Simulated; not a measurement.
# The cost of calculations on CuGePHF

CuGePHF (SMILES F[P][GeH+][Cu]) has 5 atoms, and is taken here with a charge of +1 and with spin multiplicity 2. A run at the r²SCAN-D4/def2-SVP level (100 basis functions) needed 2.7 s, on 2 threads of an Intel Xeon 6975P-C (Granite Rapids). Every run below took under a minute.

Neighbour distances: Cu–Ge 2.31 Å, Ge–P 2.31 Å, P–F 1.61 Å, Ge–H 1.54 Å. Single points, run with an electronic-structure code. Settings: unrestricted. Hardware for each run: 2 threads of an Intel Xeon 6975P-C (Granite Rapids).

| Method | Basis | Energy (hartree) | Wall time | Notes |
| --- | --- | --- | --- | --- |
| r²SCAN-D4 | def2-SVP (100 functions) | −4158.26888 | 2.7 s | no search from other starts |
| HF | STO-3G (51 functions) | −4107.60040 | 48 s |  |

No ratio is drawn from the two times, since the runs differ in settings. ⟨S²⟩ of the unrestricted determinant reaches 2.67, against 0.75 for a pure spin state.

The r²SCAN-D4/def2-SVP run was launched with `dft run input.yaml --threads 2 --pin off --max-ram 4350MiB --events-out events.jsonl --progress --plain --runs-dir runs`.

Each time is the wall time of a single run on a host shared with other jobs, which makes it rough. The program was a development build of December 2026, and later builds may differ in speed. Unless noted, its times include a search for a lower state from other starts. Results belong to these settings; their convergence is not shown here.
